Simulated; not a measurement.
# ZrRe2: results and run times by method

The system is a crystal of composition ZrRe2. A run at the r²SCAN level (3 atoms, 12×12×6 k mesh) finished in 7.8 s, on 1 thread of an AMD EPYC 9R14 (Zen 4). Every run below took under a minute.

Starting cell: 3 atoms, space group P-3m1, edges of 3.211, 3.211 and 5.418 Å, angles of 90°, 90° and 120°, 16.13 Å³ per atom. Relaxation of cell and atoms, run with an electronic-structure code. Settings: plane waves to 420 eV with PAW; a 7×7×4 k mesh; no spin polarisation. PBE took 14 s on 1 thread of an AMD EPYC 9R14 (Zen 4). Result: relaxed volume 17.33 Å³/atom, no gap.

Another cell: 3 atoms, space group P-3m1, edges of 2.868, 2.868 and 7.186 Å, angles of 90°, 90° and 120°, 17.06 Å³ per atom. Single point with forces and stress, computed with an electronic-structure code. Settings: plane waves to 500 eV with PAW; a 12×12×6 k mesh; no spin polarisation. r²SCAN took 7.8 s on 1 thread of an AMD EPYC 9R14 (Zen 4). Result: no gap, pressure −3.3 GPa, largest force 0.196 eV/Å.

The r²SCAN run was launched with `dft run input.yaml --threads 1 --pin off --max-ram 2560MiB --backend cpu --events-out ev --progress --plain --runs-dir out`.

Each time is the wall time of a single run on a shared host, where other jobs can slow it. The program was a development build of December 2026, and later builds may differ in speed. Results belong to these settings; their convergence is not shown here.
